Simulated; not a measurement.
# What BLYP and CCSD(T) cost for C2H6SSi

C2H6SSi (SMILES CC([SiH3])=S) has 10 atoms, and is taken here as neutral and with spin multiplicity 1. A run at the CCSD(T)/def2-TZVPP level (230 basis functions) needed 98 s, on 2 threads of an Intel Xeon Platinum 8259CL (Cascade Lake). Every run below took under five minutes.

Neighbour distances include: C–S 1.62 Å, Si–C 1.90 Å, C–C 1.49 Å, Si–H 1.48 to 1.49 Å. Single points, run with an electronic-structure code. Hardware for each run: 2 threads of an Intel Xeon Platinum 8259CL (Cascade Lake).

| Method | Basis | Energy (hartree) | Correlation energy (hartree) | HOMO–LUMO gap (eV) | Dipole (D) | Wall time | Notes |
| --- | --- | --- | --- | --- | --- | --- | --- |
| BLYP-D4 | def2-TZVPP (230 functions) | −767.49750 | – | 1.83 | – | 3.2 s |  |
| revPBE-D4 | def2-TZVPP (230 functions) | −767.39636 | – | 1.83 | – | 3.8 s |  |
| B97M-V | def2-TZVPP (230 functions) | −767.35371 | – | 2.24 | – | 13 s |  |
| r²SCAN-D4 | def2-TZVPP (230 functions) | −767.42368 | – | 2.10 | 2.17 | 7.5 s | also forces |
| HSE06-D4 | def2-TZVPP (230 functions) | −767.15143 | – | 3.11 | – | 6.0 s |  |
| PBE0-D4 | def2-TZVPP (230 functions) | −767.17084 | – | 3.90 | – | 7.0 s |  |
| ωB97X-V | def2-TZVPP (230 functions) | −767.39600 | – | 8.42 | – | 13 s |  |
| B2PLYP | def2-TZVPP (230 functions) | −767.20364 | – | – | – | 9.0 s | 12 frozen orbitals |
| MP2 | def2-QZVPP (434 functions) | −766.41769 | −0.67909 | – | – | 39 s | 12 frozen orbitals |
| RPA@PBE | def2-TZVPP (230 functions) | −766.76939 | −1.10736 | – | – | 7.0 s | 12 frozen orbitals |
| CCSD(T) | def2-TZVPP (230 functions) | −766.43142 | −0.71679 | – | – | 98 s | 12 frozen orbitals |

At the same numerical settings on the same kind of machine, B2PLYP/def2-TZVPP took about 2.8 times as long as BLYP-D4/def2-TZVPP, RPA@PBE/def2-TZVPP about 2.2 times and CCSD(T)/def2-TZVPP about 30 times. No ratio to BLYP-D4/def2-TZVPP is drawn for r²SCAN-D4/def2-TZVPP or MP2/def2-QZVPP, since the runs differ in settings.

The CCSD(T)/def2-TZVPP run was launched with `dft run in.yaml --threads 2 --pin off --events-out ev --progress --plain --max-ram 4352MiB`.

Times are wall-clock times, each measured once on a host shared with other jobs, which makes it rough. The program was a development build of December 2026, and later builds may differ in speed. Unless noted, its times include a search for a lower state from other starts. Results belong to these settings; their convergence is not shown here.
